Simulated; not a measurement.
# The cost of calculations on BeC64

The system is a supercell of composition BeC64. A run at the HSE06 level (65 atoms, 1×1×1 shifted k mesh) finished in 4.8 s, on one NVIDIA GB200 GPU and 8 threads of an Arm Neoverse V2.

Cell: 65 atoms, edges of 7.108 Å, angles of 90°, 5.52 Å³ per atom. Single point with forces, populations and analysis of states, run with an electronic-structure code. Settings: plane waves to 420 eV with PAW; a 1×1×1 shifted k mesh; no spin polarisation; symmetry off. HSE06 took 4.8 s on one NVIDIA GB200 GPU and 8 threads of an Arm Neoverse V2. Result: largest force 0.462 eV/Å.

At one k point in this cell, the results of HSE06 may be off.

Starting cell: 65 atoms, edges of 7.108 Å, angles of 90°, 5.52 Å³ per atom. Its atoms' positions may differ from those above. Relaxation of the atoms, run with an electronic-structure code. Further output: populations. Settings: plane waves to 420 eV with PAW; a 1×1×1 shifted k mesh; no spin polarisation; symmetry off. PBEsol took 6.9 s on one NVIDIA GB200 GPU and 8 threads of an Arm Neoverse V2. Result: gap 2.06 eV.

The HSE06 run was launched with `dft run in.yaml --threads 8 --pin off --max-ram 118750MiB --runs-dir r --events-out ev --progress --plain --backend cuda --devices 0, --max-vram 170GiB`.

Each time is the wall time of a single run on a host shared with other jobs, which makes it rough. Other jobs may have used the GPU too. The program was a development build of December 2026, and later builds may differ in speed. Gaps lie between the cell's highest filled and lowest empty level on the k mesh. The 1×1×1 mesh is coarse, and a denser one would cost more. Results belong to these settings; their convergence is not shown here.
